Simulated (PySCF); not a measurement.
# The cost of calculations on C2H6GeS2

C2H6GeS2 (SMILES C1C[S][GeH2][S]1) has 11 atoms, and is taken here as neutral and with spin multiplicity 1. An NMR calculation at the PBE0/pcSseg-1 level (153 basis functions) took 24 s in PySCF, on 1 thread of an Intel Xeon at 2.7 GHz. Every run below took under a minute.

Neighbour distances include: Ge–S 2.22 Å, C–S 1.84 Å, C–C 1.51 Å, Ge–H 1.52 Å. NMR calculations with field gradients, run with PySCF 2.14.0 (with in-house routines). Settings: density fitting.

| Method | Basis | Mean C shielding (ppm) | Mean H shielding (ppm) | HOMO–LUMO gap (eV) | Wall time | Hardware | Notes |
| --- | --- | --- | --- | --- | --- | --- | --- |
| KT2 | 6-311G** (168 functions) | 146.9 | 27.87 | 4.51 | 32 s | 1 thread, Intel Xeon Platinum 8488C (Sapphire Rapids) | also a triplet excitation |
| PBE0 | pcSseg-1 (153 functions) | 143.9 | 27.91 | 6.75 | 24 s | 1 thread, Intel Xeon at 2.7 GHz |  |

No ratio is drawn from the two times, since the runs differ in hardware and settings.

Each time is the wall time of a single run on a shared host, where other jobs can slow it. The results hold for the settings shown, and need not be converged.
